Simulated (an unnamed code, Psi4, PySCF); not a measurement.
Timings for ScCl3: CCSD(T) and more

ScCl3 (SMILES [Cl][Sc]([Cl])[Cl]) has 4 atoms, and is taken here as neutral and with spin multiplicity 1. A run at the CCSD(T)/def2-TZVPP level (190 basis functions) took 14 s in the unnamed code, on 4 threads of an Arm Neoverse V2.

Neighbour distances: Sc–Cl 2.27 Å. Single points, computed with the unnamed code. Each run used 4 threads of an Arm Neoverse V2.

Method     Basis                       Energy (hartree)  Correlation energy (hartree)  HOMO–LUMO gap (eV)  Wall time  Notes
LDA        def2-TZVPP (190 functions)  −2135.21107       –                             3.64                0.90 s
BLYP-D4    def2-TZVPP (190 functions)  −2141.62713       –                             3.55                1.6 s
B97M-V     def2-TZVPP (190 functions)  −2141.05777       –                             4.23                6.0 s
r²SCAN-D4  def2-TZVPP (190 functions)  −2141.48798       –                             4.28                4.0 s      also forces
BHLYP-D4   def2-TZVPP (190 functions)  −2141.60165       –                             8.05                2.5 s
HSE06-D4   def2-TZVPP (190 functions)  −2140.93320       –                             5.25                2.5 s
PBE0-D4    def2-TZVPP (190 functions)  −2140.96453       –                             6.03                2.3 s
B2PLYP     def2-TZVPP (190 functions)  −2141.05954       –                             –                   3.7 s      20 frozen orbitals
MP2        def2-QZVPP (303 functions)  −2139.58371       −0.95021                      –                   6.0 s      20 frozen orbitals
RPA@PBE    def2-TZVPP (190 functions)  −2139.87976       −1.38146                      –                   3.0 s      20 frozen orbitals
CCSD(T)    def2-TZVPP (190 functions)  −2139.52569       −0.94411                      –                   14 s       20 frozen orbitals

On like hardware and at like settings, B2PLYP/def2-TZVPP took about 2.2 times as long as BLYP-D4/def2-TZVPP, RPA@PBE/def2-TZVPP about 1.8 times and CCSD(T)/def2-TZVPP about 8.5 times. No ratio to BLYP-D4/def2-TZVPP is drawn for r²SCAN-D4/def2-TZVPP or MP2/def2-QZVPP, since the runs differ in settings.

Neighbour distances: Sc–Cl 2.27 Å. Single points, run with PySCF 2.14.0. Settings: def2-TZVPP (190 functions). Each run used 1 thread of an Arm Neoverse V1.

Method     Energy (hartree)  Correlation energy (hartree)  HOMO–LUMO gap (eV)  Notes
PBE-D4     −2140.82612       –                             3.72
r²SCAN-D4  −2141.48796       –                             4.28
M06-2X     −2141.53802       –                             8.10
B2PLYP     −2141.05954       –                             –                   20 frozen orbitals
MP2        −2139.43058       −0.84900                      –                   20 frozen orbitals

No ratio to PBE-D4 is drawn for the higher levels, since the runs differ in settings.

Neighbour distances at the start: Sc–Cl 2.25 Å. Geometry optimisations, run with the unnamed code. Settings: def2-SVP (85 functions).

Method     Energy (hartree)  HOMO–LUMO gap (eV)  Dipole (D)  Wall time  Hardware                                        Notes
r²SCAN-D4  −2140.92470       –                   0.00        40 s       1 thread, AMD EPYC 7R13 (Zen 3)
B3LYP-D4   −2141.09297       5.19                0.05        7.5 s      2 threads, Intel Xeon 6975P-C (Granite Rapids)  no search from other starts

No ratio is drawn from the two times, since the runs differ in hardware and settings.

Neighbour distances: Sc–Cl 2.27 Å. Single points, run with Psi4 1.11. Settings: density fitting. Each one ran with 2 threads of an AMD EPYC (Zen 3).

Method     Basis                       Energy (hartree)  Correlation energy (hartree)  HOMO–LUMO gap (eV)  Dipole (D)  Notes
PBE-D4     def2-TZVPP (190 functions)  −2140.82615       –                             3.72                0.01
r²SCAN-D4  def2-TZVPP (190 functions)  −2141.48761       –                             4.28                0.02
B3LYP-D4   def2-TZVPP (190 functions)  −2141.67348       –                             5.37                0.02
MP2        def2-QZVPP (303 functions)  −2139.58333       −0.94992                      –                   –           20 frozen orbitals; density fitting for correlation
CCSD(T)    def2-TZVPP (190 functions)  −2139.52686       −0.94535                      –                   –           20 frozen orbitals; density fitting for correlation

No ratio to PBE-D4/def2-TZVPP is drawn for the higher levels, since the runs differ in settings.

The CCSD(T)/def2-TZVPP (unnamed code) run was launched with:
    dft run in.yaml --threads 4 --pin off --events-out ev --progress --plain --max-ram 10444MiB

Times are wall-clock times, each measured once on a shared host, where other jobs can slow it. The unnamed code was a development build of December 2026, and later builds may differ in speed. Unless noted, its times include a search for a lower state from other starts. The results hold for the settings shown, and need not be converged.
